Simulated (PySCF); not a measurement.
# The cost of calculations on C10H12O

C10H12O (SMILES Cc1cc(C)c(C=O)c(C)c1) has 23 atoms, and is taken here as neutral and with spin multiplicity 1. An NMR calculation at the mPW1PW91/pcSseg-1 level (247 basis functions) took 30 s in PySCF, on 1 thread of an AMD EPYC 9R45 (Zen 5). Every run below took under a minute.

Neighbour distances: C–O 1.21 Å, C–C 1.38 to 1.50 Å, C–H 1.08 to 1.11 Å. NMR calculations, run with PySCF 2.14.0 (with in-house routines). Settings: pcSseg-1 (247 functions); density fitting. Hardware for each run: 1 thread of an AMD EPYC 9R45 (Zen 5).

| Method | Mean C shielding (ppm) | Mean H shielding (ppm) | HOMO–LUMO gap (eV) | Wall time | Notes |
| --- | --- | --- | --- | --- | --- |
| KT2 | 80.5 | 27.50 | 3.25 | 26 s | continuum solvent, chloroform; also field gradients |
| mPW1PW91 | 72.9 | 27.51 | 5.42 | 30 s | continuum solvent, methanol |

No ratio is drawn from the two times, since the runs differ in settings.

Times are wall-clock times, each measured once on a shared host, where other jobs can slow it. The results hold for the settings shown, and need not be converged.
